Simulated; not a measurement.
# The cost of calculations on Al2NHF2

Al2NHF2 (SMILES [F][Al][NH][Al][F]) has 6 atoms, and is taken here as neutral and with spin multiplicity 3, which need not be its ground state. A run at the r²SCAN-D4/def2-SVP level (83 basis functions) needed 8.1 s, on 1 thread of an Arm Neoverse N1.

Neighbour distances: Al–F 1.67 Å, Al–N 1.82 Å, N–H 1.02 Å. Single points, run with an electronic-structure code. Settings: unrestricted. Hardware for each run: 1 thread of an Arm Neoverse N1.
- r²SCAN-D4 (def2-SVP, 83 functions; no search from other starts): 8.1 s; energy −739.51080 hartree
- HF (STO-3G, 34 functions): 0.49 s; energy −728.42292 hartree

No ratio is drawn from the two times, since the runs differ in settings.

The r²SCAN-D4/def2-SVP run was launched with `dft run input.yaml --threads 1 --pin off --max-ram 2610MiB --events-out events.jsonl --progress --plain --runs-dir runs`.

Each time is the wall time of a single run on a host shared with other jobs, which makes it rough. The program was a development build of December 2026, and later builds may differ in speed. Unless noted, its times include a search for a lower state from other starts. The results hold for the settings shown, and need not be converged.
